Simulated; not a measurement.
# Ge13Si11O48: results and run times by method

The system is a periodic cell of composition Ge13Si11O48. A run at the HSE06 level (72 atoms, 1×1×1 k mesh) took 10 s, on one NVIDIA GB200 GPU and 8 threads of an Arm Neoverse V2.

Cell: 72 atoms, space group P1, edges of 8.644, 8.640 and 8.373 Å, angles of 90°, 8.69 Å³ per atom. Single point with forces, populations and analysis of states, computed with an electronic-structure code. Settings: plane waves to 420 eV with PAW; a 1×1×1 k mesh; no spin polarisation. HSE06 took 10 s on one NVIDIA GB200 GPU and 8 threads of an Arm Neoverse V2. Result: gap 4.89 eV, largest force 0.205 eV/Å.

Starting cell: 72 atoms, space group P1, edges of 8.650, 8.650 and 8.381 Å, angles of 90°, 8.71 Å³ per atom. Relaxation of the atoms and part of the cell, run with an electronic-structure code. Further output: populations. Settings: plane waves to 420 eV with PAW; a 1×1×1 shifted k mesh; no spin polarisation; symmetry off. PBEsol took 5.7 s on one NVIDIA GB200 GPU and 8 threads of an Arm Neoverse V2. Result: relaxed volume 8.69 Å³/atom, gap 3.92 eV.

The HSE06 run was launched with `dft run in.yaml --threads 8 --pin off --max-ram 118750MiB --runs-dir r --events-out ev --progress --plain --backend cuda --devices 0, --max-vram 170GiB`.

Each time is the wall time of a single run on a host shared with other jobs, which makes it rough. Other jobs may have used the GPU too. The times of the program are those of a development build of December 2026. Gaps are read on the k mesh, which can miss the band edges. The 1×1×1 mesh is coarse, and a denser one would cost more. The results hold for the settings shown, and need not be converged.
